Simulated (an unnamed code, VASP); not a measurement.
# The cost of calculations on Mg2S3

The system is a crystal of composition Mg2S3. A run at the r²SCAN level (5 atoms, 12×12×4 k mesh) took 20 s in the unnamed code, on 1 thread of an Intel Xeon at 2.7 GHz.

Starting cell: 5 atoms, space group P-3m1, edges of 4.177, 4.177 and 6.499 Å, angles of 90°, 90° and 120°, 19.64 Å³ per atom. Relaxation of cell and atoms, run with VASP 6.6.1. Settings: plane waves to 600 eV with PAW (Mg, S); a 6×6×4 k mesh; no spin polarisation; PBE. Result: relaxed volume 19.07 Å³/atom, no gap.

Another cell: 5 atoms, space group P-3m1, edges of 3.805, 3.805 and 7.977 Å, angles of 90°, 90° and 120°, 20.00 Å³ per atom. Single point with forces and stress, run with the unnamed code. Settings: plane waves to 500 eV with PAW; a 12×12×4 k mesh; no spin polarisation. r²SCAN took 20 s on 1 thread of an Intel Xeon at 2.7 GHz. Result: gap 1.41 eV, pressure −1.2 GPa, largest force 0.185 eV/Å.

The r²SCAN run was launched with `dft run input.yaml --threads 1 --pin off --max-ram 2560MiB --backend cpu --events-out ev --progress --plain --runs-dir out`.

Each time is the wall time of a single run on a shared host, where other jobs can slow it. The unnamed code was a development build of December 2026, and later builds may differ in speed. Gaps are read on the k mesh, which can miss the band edges. The results hold for the settings shown, and need not be converged.
